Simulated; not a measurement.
# Mg16Si8O34: results and run times by method

The system is a slab of composition Mg16Si8O34. A run at the r²SCAN+rVV10 level (58 atoms, 2×2×1 k mesh) needed 12 min, on 8 threads of an Arm Neoverse N1.

Cell: 58 atoms, edges of 9.512, 11.960 and 21.544 Å, angles of 90°. Single points with forces and populations, computed with an electronic-structure code. Settings: a 2×2×1 k mesh; spin-polarised. Each run used 8 threads of an Arm Neoverse N1.
- PBE (plane waves to 420 eV with PAW): 3.6 min; gap 0.51 eV, largest force 3.428 eV/Å, net moment 2.00 μB
- r²SCAN+rVV10 (plane waves to 500 eV with PAW): 12 min; gap 1.02 eV, largest force 3.758 eV/Å, net moment 2.00 μB

No cost ratio is given, since the runs differ in settings. The forces show that the atoms are well away from equilibrium.

The r²SCAN+rVV10 run was launched with `dft run input.yaml --threads 8 --pin off --max-ram 12288MiB --backend cpu --events-out ev --progress --plain --runs-dir out`.

Each time is the wall time of a single run on a host shared with other jobs, which makes it rough. The program was a development build of December 2026, and later builds may differ in speed. With spin, its times can include a search for a lower state. Gaps lie between the cell's highest filled and lowest empty level on the k mesh. Some runs may not have reached the lowest state. The results hold for the settings shown, and need not be converged.
